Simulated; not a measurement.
# What PBEsol and HSE06 cost for Si19N23

The system is a supercell of composition Si19N23. A run at the HSE06 level (42 atoms, 1×1×1 shifted k mesh) finished in 82 s, on 7 threads of an Arm Neoverse V2.

Cell: 42 atoms, edges of 7.625, 7.625 and 8.731 Å, angles of 90°, 90° and 120°, 10.47 Å³ per atom. Single point with forces, populations and analysis of states, computed with an electronic-structure code. Settings: plane waves to 420 eV with PAW; a 1×1×1 shifted k mesh; spin-polarised; symmetry off. HSE06 took 82 s on 7 threads of an Arm Neoverse V2. Result: gap 1.90 eV, largest force 0.241 eV/Å, net moment 1.00 μB.

Starting cell: 42 atoms, edges of 7.625, 7.625 and 8.731 Å, angles of 90°, 90° and 120°, 10.47 Å³ per atom. Its atoms' positions may differ from those above. Relaxation of the atoms, computed with an electronic-structure code. Further output: populations. Settings: plane waves to 420 eV with PAW; a 1×1×1 shifted k mesh; spin-polarised; symmetry off. PBEsol took 26 s on 7 threads of an Arm Neoverse V2. Result: gap 0.75 eV, net moment 1.00 μB.

The HSE06 run was launched with `dft run in.yaml --threads 7 --pin off --max-ram 13300MiB --runs-dir r --events-out ev --progress --plain`.

Each time is the wall time of a single run on a shared host, where other jobs can slow it. The program was a development build of December 2026, and later builds may differ in speed. With spin, its times can include a search for a lower state. Gaps lie between the cell's highest filled and lowest empty level on the k mesh. The 1×1×1 mesh is coarse, and a denser one would cost more. Results belong to these settings; their convergence is not shown here.
